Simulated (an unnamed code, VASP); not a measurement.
# Timings for BaGeO3: PBE and more

The system is a crystal of composition BaGeO3.

Cell: 5 atoms, space group Pm-3m, edges of 3.918 Å, angles of 90°, 12.03 Å³ per atom. Single points with optical spectra, computed with the unnamed code. Settings: a 6×6×6 k mesh; no spin polarisation. Each one ran with 4 threads of an Arm Neoverse N1.

| Method | Basis | Gap (eV) | Wall time | Notes |
| --- | --- | --- | --- | --- |
| LDA | PAW, 420 eV | none | 76 s |  |
| PBE | PAW, 420 eV | none | 75 s |  |
| r²SCAN | PAW, 500 eV | none | 94 s | also fields on a grid |

No ratio to PBE is drawn for r²SCAN, since the runs differ in settings.

The cell is the same as above. Single point, computed with VASP 6.6.1. Settings: plane waves to 520 eV with PAW (Ba_sv, Ge_d, O); a 4×4×4 k mesh; no spin polarisation. HSE06 result: gap 0.82 eV, pressure −0.4 GPa.

Each step of the HSE06 run was launched with `mpirun -np 1 vasp_std > vasp.out`.

Times are wall-clock times, each measured once on a shared host, where other jobs can slow it. The unnamed code was a development build of December 2026, and later builds may differ in speed. Gaps are read on the k mesh, which can miss the band edges. The results hold for the settings shown, and need not be converged.
